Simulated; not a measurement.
GeOF at 14 levels of theory: results, times and hardware

GeOF has 3 atoms, and is taken here with a charge of +1 and with spin multiplicity 5, which need not be its ground state. A run at the CCSDT(Q)/cc-pVDZ level (55 basis functions) finished in 87 s, on 1 thread of an Arm Neoverse V2. Every run below took under five minutes.

Neighbour distances: Ge–F 1.74 Å, Ge–O 1.87 Å. Single points, computed with an electronic-structure code.

Method               Basis                       Energy (hartree)  Correlation energy (hartree)  Wall time  Hardware                                            Notes
PBE                  cc-pVDZ (55 functions)      −2250.96463       –                             11 s       1 thread, Arm Neoverse V2                           unrestricted
revPBE               cc-pVDZ (55 functions)      −2251.23928       –                             11 s       1 thread, Arm Neoverse V2                           unrestricted
r²SCAN               cc-pVDZ (55 functions)      −2251.36279       –                             23 s       1 thread, Arm Neoverse V2                           unrestricted; also forces
HF                   cc-pVDZ (55 functions)      −2249.16392       –                             1.5 s      1 thread, Arm Neoverse V2                           unrestricted
B3LYP                cc-pVDZ (55 functions)      −2251.48163       –                             3.1 s      1 thread, Arm Neoverse V2                           unrestricted
PBE0                 cc-pVDZ (55 functions)      −2251.01069       –                             3.0 s      1 thread, Arm Neoverse V2                           unrestricted; also forces
ωB97M-V              cc-pVDZ (55 functions)      −2251.28665       –                             12 s       1 thread, Arm Neoverse V2                           unrestricted; also forces
B2PLYP               cc-pVDZ (55 functions)      −2250.90147       –                             5.5 s      1 thread, Arm Neoverse V2                           16 frozen orbitals; unrestricted
MP2                  6-31G* (65 functions)       −2249.21396       −0.31301                      9.0 s      1 thread, Arm Neoverse V2                           16 frozen orbitals; unrestricted; density fitting
RPA@PBE              cc-pVDZ (55 functions)      −2249.68944       −0.64355                      12 s       1 thread, Arm Neoverse V2                           16 frozen orbitals; unrestricted
FIC-NEVPT4(SD)(8,6)  STO-3G (28 functions)       −2223.34850       –                             3.5 s      1 thread, Arm Neoverse V2                           frozen core; restricted open-shell; density fitting
CCSD(T)              cc-pVDZ (55 functions)      −2249.52794       −0.36401                      1.5 s      1 thread, Arm Neoverse V2                           16 frozen orbitals; unrestricted; no search from other starts
CCSD(T)              def2-TZVPP (110 functions)  −2249.74892       −0.48672                      30 s       1 × NVIDIA H100 + 2 threads, AMD EPYC 7R13 (Zen 3)  16 frozen orbitals; restricted open-shell
CCSDT                STO-3G (28 functions)       −2223.35812       −0.06383                      4.0 s      1 thread, Arm Neoverse V2                           16 frozen orbitals; unrestricted
CCSDT(Q)             cc-pVDZ (55 functions)      −2249.53015       −0.36622                      87 s       1 thread, Arm Neoverse V2                           16 frozen orbitals; unrestricted

No ratio to PBE/cc-pVDZ is drawn for the higher levels, because of different hardware or settings or searches for a lower state.

The CCSDT(Q)/cc-pVDZ run was launched with:
    dft run in.yaml --threads 1 --pin off --events-out ev --progress --plain --max-ram 2393MiB

Times are wall-clock times, each measured once on a shared host, where other jobs can slow it. Other jobs may have used the GPU too. The times of the program are those of a development build of December 2026. Unless noted, its times include a search for a lower state from other starts. Results belong to these settings; their convergence is not shown here.
